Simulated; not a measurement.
# What PBE and B3LYP cost for WH6O

WH6O has 8 atoms, and is taken here as neutral and with spin multiplicity 1. A geometry optimisation at the B3LYP/def2-SVP level (76 basis functions) finished in 28 s, on 2 threads of an Arm Neoverse V1. Every run below took under a minute.

Neighbour distances at the start: W–O 1.94 Å, W–H 1.72 Å, O–H 1.01 Å. Geometry optimisations, run with an electronic-structure code. Settings: def2-SVP (76 functions); core potential.

| Method | Energy (hartree) | Dipole (D) | Wall time | Hardware |
| --- | --- | --- | --- | --- |
| PBE | −145.75664 | 2.11 | 27 s | 1 thread, Intel Xeon 6975P-C (Granite Rapids) |
| r²SCAN-D4 | −145.77902 | 2.75 | 15 s | 2 threads, Intel Xeon 6975P-C (Granite Rapids) |
| B3LYP | −145.81195 | 2.80 | 28 s | 2 threads, Arm Neoverse V1 |
| PBE0-D4 | −145.68321 | 2.64 | 41 s | 1 thread, Arm Neoverse V2 |

No ratio to PBE is drawn for r²SCAN-D4, B3LYP or PBE0-D4, since the runs differ in hardware.

The B3LYP run was launched with `dft run input.yaml --threads 2 --pin off --max-ram 3072MiB --backend cpu --events-out ev --progress --plain --runs-dir out`.

Times are wall-clock times, each measured once on a host shared with other jobs, which makes it rough. The program was a development build of December 2026, and later builds may differ in speed. Unless noted, its times include a search for a lower state from other starts. The results hold for the settings shown, and need not be converged.
